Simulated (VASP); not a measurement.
# What PBEsol and r²SCAN cost for RaSi2

The system is a crystal of composition RaSi2. A run at the r²SCAN level (3 atoms, 8×8×8 k mesh) finished in 2.6 min in VASP, with 1 MPI rank on an AMD EPYC (Zen 5). Every run below took under five minutes.

Cell: 3 atoms, space group Fm-3m, edges of 5.198 Å, angles of 60°, 33.11 Å³ per atom. Single points, run with VASP 6.6.1. Settings: an 8×8×8 k mesh; no spin polarisation.
- PBEsol (plane waves to 500 eV with PAW (Ra_sv, Si)): 54 s with 1 MPI rank on an Intel Xeon Platinum 8259CL (Cascade Lake); no gap, pressure 0.0 GPa
- RPBE (plane waves to 500 eV with PAW (Ra_sv, Si)): 65 s with 1 MPI rank on an Intel Xeon Platinum 8259CL (Cascade Lake); no gap, pressure 2.8 GPa
- r²SCAN (plane waves to 550 eV with PAW (Ra_sv, Si)): 2.6 min with 1 MPI rank on an AMD EPYC (Zen 5); no gap, pressure 2.3 GPa

No ratio to PBEsol is drawn for r²SCAN, since the runs differ in hardware and settings. The time of r²SCAN includes a first step with PBE, which took 32 s.

Each step of the r²SCAN run was launched with `mpirun -np 1 vasp_std > vasp.out`.

Each time is the wall time of a single run on a host shared with other jobs, which makes it rough. Results belong to these settings; their convergence is not shown here.
